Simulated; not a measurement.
# Timings for PtGe4: PBE and r²SCAN

The system is a crystal of composition PtGe4. A run at the r²SCAN level (10 atoms, 6×6×6 k mesh) took 43 s, on 1 thread of an Intel Xeon 6975P-C (Granite Rapids).

Cell: 10 atoms, space group Ccce, edges of 5.970, 5.970 and 5.959 Å, angles of 90°, 90° and 119.8°, 18.44 Å³ per atom. Single points with forces and stress, computed with an electronic-structure code. Settings: a 6×6×6 k mesh; no spin polarisation. Each one ran with 1 thread of an Intel Xeon 6975P-C (Granite Rapids).
- PBE (plane waves to 420 eV with PAW; also bands on a path, DOS, Bader charges, populations and fields on a grid): 2.8 min; no gap, pressure 0.0 GPa, largest force 0.003 eV/Å
- r²SCAN (plane waves to 500 eV with PAW): 43 s; no gap, pressure −3.3 GPa, largest force 0.088 eV/Å

No ratio is drawn from the two times, since the runs differ in settings.

The r²SCAN run was launched with `dft run input.yaml --threads 1 --pin off --max-ram 2560MiB --backend cpu --events-out ev --progress --plain --runs-dir out`.

Times are wall-clock times, each measured once on a shared host, where other jobs can slow it. The times of the program are those of a development build of December 2026. Results belong to these settings; their convergence is not shown here.
